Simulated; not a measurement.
# GeSi3: results and run times by method

GeSi3 has 4 atoms, and is taken here as neutral and with spin multiplicity 3, which need not be its ground state. A run at the CCSD(T)/def2-TZVPP level (174 basis functions) needed 2.6 min, on 4 threads of an Arm Neoverse N1, building on an earlier run.

Neighbour distances: Ge–Si 2.35 Å, Si–Si 2.27 to 2.54 Å. Single points, run with an electronic-structure code. Settings: unrestricted; no search from other starts. Hardware for each run: 4 threads of an Arm Neoverse N1.

| Method | Basis | Energy (hartree) | Correlation energy (hartree) | Wall time | Notes |
| --- | --- | --- | --- | --- | --- |
| BLYP-D4 | def2-TZVP (159 functions) | −2945.51506 | – | 4.3 s | started from an earlier run |
| PBE-D4 | def2-TZVP (159 functions) | −2944.70290 | – | 4.2 s | started from an earlier run |
| r²SCAN-D4 | def2-TZVP (159 functions) | −2945.34680 | – | 14 s | started from an earlier run |
| HF | STO-3G (45 functions) | −2908.36283 | – | 1.4 s |  |
| B3LYP-D4 | def2-TZVP (159 functions) | −2945.53193 | – | 7.5 s | started from an earlier run |
| CAM-B3LYP-D4 | def2-TZVP (159 functions) | −2945.53686 | – | 10 s | started from an earlier run |
| PBE0-D4 | def2-TZVP (159 functions) | −2944.81398 | – | 8.0 s | started from an earlier run |
| MP2 | def2-TZVP (159 functions) | −2942.62190 | −0.54513 | 7.0 s | 24 frozen orbitals; started from an earlier run |
| RPA@PBE | def2-TZVP (159 functions) | −2942.89795 | −0.88207 | 7.0 s | 24 frozen orbitals; started from an earlier run |
| CCSD(T) | def2-TZVPP (174 functions) | −2942.68056 | −0.60364 | 2.6 min | 24 frozen orbitals; started from an earlier run |

No ratio to PBE-D4/def2-TZVP is drawn for the higher levels, because of different settings or a start from an earlier run. ⟨S²⟩ of the unrestricted determinant reaches 2.50, against 2.00 for a pure spin state.

The CCSD(T)/def2-TZVPP run was launched with `dft run in.yaml --threads 4 --pin off --events-out ev --progress --plain --max-ram 3916MiB`.

Each time is the wall time of a single run on a host shared with other jobs, which makes it rough. The program was a development build of December 2026, and later builds may differ in speed. The results hold for the settings shown, and need not be converged.
